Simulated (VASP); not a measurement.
The cost of calculations on BaZr2O3

The system is a crystal of composition BaZr2O3. A run at the r²SCAN level (6 atoms, 8×8×8 k mesh) finished in 11 min in VASP, with 4 MPI ranks on an Intel Xeon Platinum 8488C (Sapphire Rapids).

Cell: 6 atoms, space group Cmmm, edges of 6.824, 6.824 and 3.743 Å, angles of 90°, 90° and 142.9°, 17.50 Å³ per atom. Single points with forces and stress, computed with VASP 6.6.1. Settings: plane waves to 520 eV with PAW (Ba_sv, O, Zr_sv); an 8×8×8 k mesh; no spin polarisation.

Method  Gap (eV)  Pressure (GPa)  Largest force (eV/Å)  Wall time  Hardware                                                  Notes
PBE     none      0.0             0.004                 4.8 min    4 MPI ranks, Intel Xeon Platinum 8259CL (Cascade Lake)    also bands on a path
PBEsol  none      −4.5            0.062                 2.9 min    4 MPI ranks, Intel Xeon Platinum 8259CL (Cascade Lake)
r²SCAN  none      −1.4            0.126                 11 min     4 MPI ranks, Intel Xeon Platinum 8488C (Sapphire Rapids)

No ratio to PBE is drawn for r²SCAN, since the runs differ in hardware and settings.

The r²SCAN run was launched with:
    mpirun -np 4 vasp_std > vasp.out

Each time is the wall time of a single run on a shared host, where other jobs can slow it. The results hold for the settings shown, and need not be converged.
